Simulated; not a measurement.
# What LDA and r²SCAN cost for ZrIrSi

The system is a crystal of composition ZrIrSi. A relaxation of cell and atoms at the r²SCAN level (12 atoms, 6×10×6 k mesh) finished in 84 s, on 4 threads of an AMD EPYC 9R45 (Zen 5). Every run below took under five minutes.

Starting cell: 12 atoms, space group Pnma, edges of 6.578, 3.978 and 7.436 Å, angles of 90°, 16.21 Å³ per atom. Relaxations of cell and atoms, computed with an electronic-structure code. Settings: a 6×10×6 k mesh; no spin polarisation. Each one ran with 4 threads of an AMD EPYC 9R45 (Zen 5).
- LDA (plane waves to 420 eV with PAW): 45 s; relaxed volume 15.50 Å³/atom, no gap
- PBEsol (plane waves to 420 eV with PAW): 49 s; relaxed volume 15.78 Å³/atom, no gap
- r²SCAN (plane waves to 500 eV with PAW): 84 s; relaxed volume 16.04 Å³/atom, no gap

No ratio to LDA is drawn for r²SCAN, since the runs differ in settings.

The r²SCAN run was launched with `dft run input.yaml --threads 4 --pin off --max-ram 10240MiB --backend cpu --events-out ev --progress --plain --runs-dir out`.

Times are wall-clock times, each measured once on a host shared with other jobs, which makes it rough. The program was a development build of December 2026, and later builds may differ in speed. The results hold for the settings shown, and need not be converged.
